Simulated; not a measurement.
Timings for CH7FGeOSi: RPBE and CAM-B3LYP

CH7FGeOSi has 12 atoms, and is taken here with a charge of +1 and with spin multiplicity 2. A run at the CAM-B3LYP/def2-TZVPP level (281 basis functions) took 25 s, on 4 threads of an Arm Neoverse V1.

Neighbour distances include: Ge–Si 2.37 Å, Si–F 1.60 Å, Si–O 1.63 Å, C–O 1.41 Å. Single point, run with an electronic-structure code. Settings: def2-TZVPP (281 functions); unrestricted. CAM-B3LYP took 25 s on 4 threads of an Arm Neoverse V1. Result: energy −2583.76289 hartree.

Another geometry was used too. Neighbour distances include: Ge–Si 2.27 Å, Si–F 1.52 Å, Si–O 1.53 Å, C–O 1.53 Å. The geometry need not be a minimum. Single point, computed with an electronic-structure code. Settings: 6-31G* (106 functions); unrestricted. RPBE took 5.5 s on 4 threads of an Arm Neoverse V1. Result: energy −2583.08883 hartree.

The CAM-B3LYP/def2-TZVPP run was launched with:
    dft run in.yaml --threads 4 --pin off --events-out ev --progress --plain --max-ram 11315MiB

Times are wall-clock times, each measured once on a shared host, where other jobs can slow it. The program was a development build of December 2026, and later builds may differ in speed. Unless noted, its times include a search for a lower state from other starts. Results belong to these settings; their convergence is not shown here.
